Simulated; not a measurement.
# What PBEsol and r²SCAN cost for ScTiAl6

The system is a crystal of composition ScTiAl6. A relaxation of cell and atoms at the r²SCAN level (16 atoms, 6×6×6 k mesh) took 4.6 min, on 2 threads of an Intel Xeon at 2.5 GHz (Skylake/Cascade Lake). Every run below took under five minutes.

Starting cell: 16 atoms, space group P4/mmm, edges of 6.964 Å, angles of 109.5°, 16.25 Å³ per atom. Relaxation of cell and atoms, run with an electronic-structure code. Settings: plane waves to 500 eV with PAW; a 6×6×6 k mesh; no spin polarisation. r²SCAN took 4.6 min on 2 threads of an Intel Xeon at 2.5 GHz (Skylake/Cascade Lake). Result: relaxed volume 16.23 Å³/atom, no gap.

Starting cell: 16 atoms, space group P4/mmm, edges of 6.944 Å, angles of 109.5°, 16.11 Å³ per atom. Relaxation of cell and atoms, run with an electronic-structure code. Settings: plane waves to 420 eV with PAW; a 6×6×6 k mesh; no spin polarisation. PBEsol took 72 s on 2 threads of an Arm Neoverse V1. Result: relaxed volume 16.10 Å³/atom, no gap.

The r²SCAN run was launched with `dft run input.yaml --threads 2 --pin off --max-ram 5120MiB --backend cpu --events-out ev --progress --plain --runs-dir out`.

Times are wall-clock times, each measured once on a host shared with other jobs, which makes it rough. The times of the program are those of a development build of December 2026. Results belong to these settings; their convergence is not shown here.
